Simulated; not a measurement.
# How long does r²SCAN take for CFLiO?

CFLiO has 4 atoms, and is taken here with a charge of −1 and with spin multiplicity 2. A run at the r²SCAN-D4/def2-SVPD level (78 basis functions) needed 20 s, on 1 thread of an AMD EPYC (Zen 3). Every run below took under a minute.

Neighbour distances: C–F 1.38 Å, Li–O 1.56 Å, Li–C 2.10 Å. Single points, run with an electronic-structure code. Settings: unrestricted. Hardware for each run: 1 thread of an AMD EPYC (Zen 3).

| Method | Basis | Energy (hartree) | Wall time | Notes |
| --- | --- | --- | --- | --- |
| r²SCAN-D4 | def2-SVPD (78 functions) | −220.28843 | 20 s | no search from other starts |
| HF | STO-3G (20 functions) | −216.42006 | 5.7 s |  |

No ratio is drawn from the two times, since the runs differ in settings. ⟨S²⟩ of the unrestricted determinant reaches 1.80, against 0.75 for a pure spin state. A busy host probably lengthened the run of HF/STO-3G.

The r²SCAN-D4/def2-SVPD run was launched with `dft run input.yaml --threads 1 --pin off --max-ram 2610MiB --events-out events.jsonl --progress --plain --runs-dir runs`.

Each time is the wall time of a single run on a shared host, where other jobs can slow it. The times of the program are those of a development build of December 2026. Unless noted, its times include a search for a lower state from other starts. Results belong to these settings; their convergence is not shown here.
